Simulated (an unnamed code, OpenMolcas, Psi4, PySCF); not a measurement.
Timings for C2H4: PBE, CCSD(T) and more

C2H4 (SMILES C=C) has 6 atoms, and is taken here as neutral and with spin multiplicity 3, which need not be its ground state. A run at the CCSD(T)/def2-TZVP level (86 basis functions) needed 22 s in the unnamed code, on 1 thread of an Arm Neoverse V2.

Neighbour distances: C–C 1.32 Å, C–H 1.08 Å. Single points, computed with the unnamed code. Settings: unrestricted.

Method    Basis                     Energy (hartree)  Correlation energy (hartree)  Wall time  Hardware                   Notes
PBE       def2-TZVP (86 functions)  −78.33179         –                             3.6 s      1 thread, Arm Neoverse V2
revPBE    def2-TZVP (86 functions)  −78.42689         –                             3.6 s      1 thread, Arm Neoverse V2
r²SCAN    def2-TZVP (86 functions)  −78.40509         –                             6.6 s      1 thread, Arm Neoverse V2
HF        def2-TZVP (86 functions)  −77.93800         –                             1.4 s      1 thread, Arm Neoverse V2
B3LYP     def2-TZVP (86 functions)  −78.45717         –                             4.2 s      1 thread, Arm Neoverse V2
HSE06     def2-TZVP (86 functions)  −78.34638         –                             4.5 s      1 thread, Arm Neoverse V2
ωB97M-V   def2-TZVP (86 functions)  −78.39487         –                             28 s       1 thread, Arm Neoverse V2
PBE-QIDH  def2-TZVP (86 functions)  −78.33384         –                             5.1 s      1 thread, Arm Neoverse V2  2 frozen orbitals
MP2       def2-TZVP (86 functions)  −78.21490         −0.27690                      1.6 s      1 thread, Arm Neoverse V2  2 frozen orbitals
RPA@PBE   def2-TZVP (86 functions)  −78.42935         −0.50537                      6.9 s      1 thread, Arm Neoverse V2  2 frozen orbitals
CCSD(T)   def2-TZVP (86 functions)  −78.25797         −0.31997                      22 s       1 thread, Arm Neoverse V2  2 frozen orbitals
CCSDT     STO-3G (14 functions)     −77.03862         −0.09913                      0.62 s     1 thread, Arm Neoverse V1  2 frozen orbitals
CCSDT(Q)  STO-3G (14 functions)     −77.03864         −0.09914                      0.85 s     1 thread, Arm Neoverse V1  2 frozen orbitals
CCSDTQ    STO-3G (14 functions)     −77.03863         −0.09914                      25 s       1 thread, Arm Neoverse V1  2 frozen orbitals
full CI   STO-3G (14 functions)     −77.03858         –                             3.9 s      1 thread, Arm Neoverse V1  2 frozen orbitals

No ratio to PBE/def2-TZVP is drawn for the higher levels, because of different hardware or settings or searches for a lower state. MP2/def2-TZVP gives 87 % of the correlation energy of CCSD(T)/def2-TZVP.

The geometry is the same as above. Single points, run with Psi4 1.11. Settings: def2-TZVP (86 functions); unrestricted. Each one ran with 1 thread of an Intel Xeon at 2.5 GHz (Skylake/Cascade Lake).

Method      Energy (hartree)  Correlation energy (hartree)  Notes
BLYP        −78.40391         –                             also forces
M06-L       −78.43797         –                             also forces
HF          −77.75535         –
HSE06       −78.35951         –                             also forces
DSD-PBEP86  −78.28741         –                             2 frozen orbitals; density fitting for correlation
MP2         −78.08737         −0.33202                      2 frozen orbitals
MP3         −78.10857         −0.35322                      2 frozen orbitals
CCSD(T)     −78.12560         −0.37025                      2 frozen orbitals

MP2 gives 90 % of the correlation energy of CCSD(T).

The geometry is the same as above. Single points, computed with PySCF 2.14.0. Settings: def2-TZVP (86 functions); unrestricted. Each one ran with 1 thread of an Arm Neoverse V2.

Method   Energy (hartree)  Correlation energy (hartree)  Notes
PBE      −78.33179         –
r²SCAN   −78.40508         –
PBE0     −78.35172         –
B2PLYP   −78.36763         –                             2 frozen orbitals
CCSD(T)  −78.25797         −0.31997                      2 frozen orbitals

The geometry is the same as above. Single points, computed with OpenMolcas 26.06. Settings: def2-TZVP (86 functions). Hardware for each run: 1 thread of an Arm Neoverse V2.

Method   Energy (hartree)  Notes
PBE      −78.33179         unrestricted
r²SCAN   −78.40509         unrestricted
HF       −77.93800         unrestricted
B3LYP    −78.45717         unrestricted
CCSD(T)  −78.25791         2 frozen orbitals; restricted open-shell

The CCSD(T)/def2-TZVP (unnamed code) run was launched with:
    dft run input.yaml --threads 1 --pin off --max-ram 3480MiB --events-out events.jsonl --progress --plain --runs-dir runs

Times are wall-clock times, each measured once on a host shared with other jobs, which makes it rough. The unnamed code was a development build of December 2026, and later builds may differ in speed. Unless noted, its times include a search for a lower state from other starts. Results belong to these settings; their convergence is not shown here.
